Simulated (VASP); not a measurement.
# What PBE and r²SCAN cost for KYb3

The system is a crystal of composition KYb3. A run at the r²SCAN level (4 atoms, 4×4×4 k mesh) needed 41 min in VASP, with 1 MPI rank on an AMD EPYC (Zen 5).

Cell: 4 atoms, space group Pm-3m, edges of 5.229 Å, angles of 90°, 35.75 Å³ per atom. Single points, run with VASP 6.6.1. Settings: a 4×4×4 k mesh; no spin polarisation. Each one ran with 1 MPI rank on an AMD EPYC (Zen 5).
- PBE (plane waves to 600 eV with PAW (K_sv, Yb)): 6.4 min; no gap, pressure 3.0 GPa
- r²SCAN (plane waves to 800 eV with PAW (K_sv, Yb); also fields on a grid): 41 min; no gap, pressure 4.3 GPa

No cost ratio is given, since the runs differ in settings. The time of r²SCAN includes a first step with PBE, which took 19 min.

Each step of the r²SCAN run was launched with `mpirun -np 1 vasp_std > vasp.out`.

Times are wall-clock times, each measured once on a host shared with other jobs, which makes it rough. The results hold for the settings shown, and need not be converged.
